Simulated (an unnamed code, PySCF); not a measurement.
How long does PBE0 take for C5H10N2?

C5H10N2 (SMILES C=CN1CCCN1) has 17 atoms, and is taken here as neutral and with spin multiplicity 1. An NMR calculation at the PBE0/pcSseg-1 level (169 basis functions) needed 22 s in PySCF, on 1 thread of an Arm Neoverse V1.

Neighbour distances include: N–N 1.40 Å, C–N 1.37 to 1.46 Å, C–C 1.34 to 1.54 Å, N–H 1.03 Å. NMR calculations, run with PySCF 2.14.0 (with in-house routines). Settings: pcSseg-1 (169 functions); density fitting. Each one ran with 1 thread of an Arm Neoverse V1.

Method  Mean C shielding (ppm)  Mean H shielding (ppm)  HOMO–LUMO gap (eV)  Wall time  Notes
KT2     115.3                   28.12                   4.26                33 s
PBE0    114.0                   28.03                   6.40                22 s       continuum solvent, methanol

No cost ratio is given, since the runs differ in settings.

Another geometry was used too. Neighbour distances include: N–N 1.42 Å, C–N 1.38 to 1.47 Å, C–C 1.33 to 1.54 Å, N–H 1.02 Å. Single point, computed with the unnamed code. Settings: def2-SVP (148 functions); no search from other starts. r²SCAN-D4 result: energy −305.58037 hartree.

The r²SCAN-D4/def2-SVP run was launched with:
    dft run input.yaml --threads 4 --pin off --max-ram 7830MiB --events-out events.jsonl --progress --plain --runs-dir runs

Times are wall-clock times, each measured once on a shared host, where other jobs can slow it. The unnamed code was a development build of December 2026. The results hold for the settings shown, and need not be converged.
